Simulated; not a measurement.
# Timings for Cu8I8: PBE, HSE06 and more

The system is an interface cell of composition Cu8I8. A run at the HSE06 level (16 atoms, 6×6×1 k mesh) finished in 1.8 min, on 4 threads of an AMD EPYC 9R45 (Zen 5). Every run below took under five minutes.

Cell: 16 atoms, edges of 4.297, 4.297 and 28.099 Å, angles of 90°, 90° and 120°. Single points with fields on a grid, run with an electronic-structure code. Settings: plane waves to 420 eV with PAW (an earlier set); no spin polarisation. Each one ran with 4 threads of an AMD EPYC 9R45 (Zen 5).

| Method | k mesh | Gap (eV) | Largest force (eV/Å) | Wall time | Notes |
| --- | --- | --- | --- | --- | --- |
| PBE-D3(BJ) | 9×9×1 | 1.11 | 0.008 | 15 s | also forces |
| HSE06 | 6×6×1 | 2.62 | – | 1.8 min |  |

No ratio is drawn from the two times, since the runs differ in settings.

Another structure of this composition, at the start: 16 atoms, edges of 4.227, 4.227 and 27.610 Å, angles of 90°, 90° and 120°. Relaxation of the atoms and part of the cell, computed with an electronic-structure code. Settings: plane waves to 500 eV with PAW (an earlier set); a 9×9×2 k mesh; no spin polarisation. r²SCAN+rVV10 took 37 s on one NVIDIA H100 GPU and 2 threads of an AMD EPYC 7R13 (Zen 3). Result: gap 1.69 eV.

The HSE06 run was launched with `dft run input.yaml --threads 4 --pin off --max-ram 10240MiB --backend cpu --events-out ev --progress --plain --runs-dir out`.

Each time is the wall time of a single run on a shared host, where other jobs can slow it. Other jobs may have used the GPU too. The program was a development build of December 2026, and later builds may differ in speed. Gaps lie between the cell's highest filled and lowest empty level on the k mesh. The results hold for the settings shown, and need not be converged.
